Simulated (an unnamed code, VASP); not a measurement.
# What PBE and r²SCAN cost for K2GaCPO7

The system is a periodic cell of composition K2GaCPO7. A run at the r²SCAN level (24 atoms, 5×4×3 k mesh) needed 3.7 min in the unnamed code, on 1 thread of an Arm Neoverse V2.

Cell: 24 atoms, space group P2_1/m, edges of 5.488, 6.754 and 9.681 Å, angles of 90°, 90.6° and 90°, 14.95 Å³ per atom. Single points with forces, stress, populations, fields on a grid and field gradients, computed with the unnamed code. Settings: a 5×4×3 k mesh; no spin polarisation. Each run used 1 thread of an Arm Neoverse V2.

| Method | Basis | Gap (eV) | Pressure (GPa) | Largest force (eV/Å) | Wall time |
| --- | --- | --- | --- | --- | --- |
| PBE | PAW, 420 eV | 3.70 | 0.1 | 0.295 | 2.0 min |
| r²SCAN | PAW, 500 eV | 4.33 | −4.1 | 0.915 | 3.7 min |

No cost ratio is given, since the runs differ in settings.

The cell is the same as above. Single point with forces, stress and field gradients, computed with VASP 6.6.1. Settings: plane waves to 580 eV with PAW (C, Ga_d, K_sv, O, P); a 5×4×3 k mesh; no spin polarisation. r²SCAN result: gap 4.31 eV, pressure −4.0 GPa, largest force 0.550 eV/Å.

The forces show that the atoms are well away from equilibrium.

The r²SCAN (unnamed code) run was launched with `dft run input.yaml --threads 1 --pin off --max-ram 2560MiB --backend cpu --events-out ev --progress --plain --runs-dir out`.

Each time is the wall time of a single run on a shared host, where other jobs can slow it. The times of the unnamed code are those of a development build of December 2026. Gaps are read on the k mesh, which can miss the band edges. The results hold for the settings shown, and need not be converged.
